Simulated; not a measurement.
# What MP2 and CCSD(T) cost for AlSOF

AlSOF (SMILES [O-][Al][S]F) has 4 atoms, and is taken here with a charge of −1 and with spin multiplicity 2. A run at the CCSD(T)/def2-SVPD level (97 basis functions) took 25 s, on 2 threads of an Intel Xeon Platinum 8259CL (Cascade Lake). Every run below took under a minute.

Neighbour distances: Al–S 2.34 Å, S–F 1.72 Å, Al–O 1.66 Å. Single points, run with an electronic-structure code. Settings: unrestricted. Each run used 2 threads of an Intel Xeon Platinum 8259CL (Cascade Lake).

| Method | Basis | Energy (hartree) | Correlation energy (hartree) | Wall time | Notes |
| --- | --- | --- | --- | --- | --- |
| MP2 | def2-TZVPPD (179 functions) | −814.61712 | −0.74744 | 31 s | 12 frozen orbitals |
| CCSD(T) | def2-SVPD (97 functions) | −814.08072 | −0.63998 | 25 s | 12 frozen orbitals |

No cost ratio is given, since the runs differ in settings.

The CCSD(T)/def2-SVPD run was launched with `dft run input.yaml --threads 2 --pin off --max-ram 4350MiB --events-out events.jsonl --progress --plain --runs-dir runs`.

Times are wall-clock times, each measured once on a host shared with other jobs, which makes it rough. The program was a development build of December 2026, and later builds may differ in speed. Unless noted, its times include a search for a lower state from other starts. The results hold for the settings shown, and need not be converged.
